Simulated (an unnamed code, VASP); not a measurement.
The cost of calculations on SnTe2

The system is a slab of composition SnTe2. A run at the HSE06 level (3 atoms, 6×6×1 k mesh) took 58 s in the unnamed code, on one NVIDIA H100 GPU and 2 threads of an AMD EPYC 7R13 (Zen 3).

Cell: 3 atoms, edges of 3.998, 3.998 and 32.428 Å, angles of 90°, 90° and 120°. Single points with forces, stress and fields on a grid, computed with the unnamed code. Settings: no spin polarisation.

Method  Basis        k mesh   Gap (eV)  Largest force (eV/Å)  Wall time  Hardware                                            Notes
PBE     PAW, 420 eV  12×12×1  none      0.285                 14 s       2 threads, AMD EPYC 7R13 (Zen 3)                    also bands on a path
r²SCAN  PAW, 500 eV  12×12×1  none      0.000                 27 s       2 threads, AMD EPYC 7R13 (Zen 3)                    also bands on a path
HSE06   PAW, 420 eV  6×6×1    none      0.457                 58 s       1 × NVIDIA H100 + 2 threads, AMD EPYC 7R13 (Zen 3)

No ratio to PBE is drawn for r²SCAN or HSE06, since the runs differ in hardware or settings.

The cell is the same as above. Single points with forces and stress, run with VASP 6.6.1. Settings: a 6×6×1 k mesh; no spin polarisation.

Method  Basis                   Gap (eV)  Largest force (eV/Å)  Hardware                      Notes
PBE     PAW (Sn_d, Te), 400 eV  none      0.271                 1 MPI rank, Intel Xeon
r²SCAN  PAW (Sn_d, Te), 440 eV  none      0.068                 1 MPI rank, Intel Xeon
HSE06   PAW (Sn_d, Te), 400 eV  none      0.488                 1 MPI rank, AMD EPYC (Zen 5)  also fields on a grid

Another structure of this composition, at the start: 3 atoms, edges of 3.797, 3.797 and 31.117 Å, angles of 90°, 90° and 120°. Relaxation of the atoms and part of the cell, run with the unnamed code. Further output: fields on a grid. Settings: plane waves to 500 eV with PAW; a 12×12×1 k mesh; no spin polarisation. r²SCAN took 76 s on one NVIDIA H100 GPU and 2 threads of an AMD EPYC 7R13 (Zen 3). Result: no gap.

Each step of the HSE06 (VASP) run was launched with:
    mpirun -np 1 vasp_std > vasp.out

Each time is the wall time of a single run on a host shared with other jobs, which makes it rough. Other jobs may have used the GPU too. The unnamed code was a development build of December 2026, and later builds may differ in speed. Results belong to these settings; their convergence is not shown here.
